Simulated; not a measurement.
ScPt at 2 levels of theory: results, times and hardware

The system is a crystal of composition ScPt. A relaxation of cell and atoms at the r²SCAN level (2 atoms, 6×6×6 k mesh) finished in 13 s, on 1 thread of an Arm Neoverse V1. Every run below took under a minute.

Starting cell: 2 atoms, space group Fm-3m, edges of 3.681 Å, angles of 60°, 17.64 Å³ per atom. Relaxations of cell and atoms, run with an electronic-structure code. Settings: a 6×6×6 k mesh; no spin polarisation.

Method  Basis        Relaxed volume (Å³/atom)  Gap (eV)  Wall time  Hardware
PBE     PAW, 420 eV  20.23                     none      3.3 s      1 thread, Arm Neoverse V2
r²SCAN  PAW, 500 eV  19.78                     none      13 s       1 thread, Arm Neoverse V1

No ratio is drawn from the two times, since the runs differ in hardware and settings.

The r²SCAN run was launched with:
    dft run input.yaml --threads 1 --pin off --max-ram 3072MiB --backend cpu --events-out ev --progress --plain --runs-dir out

Each time is the wall time of a single run on a shared host, where other jobs can slow it. The times of the program are those of a development build of December 2026. The results hold for the settings shown, and need not be converged.
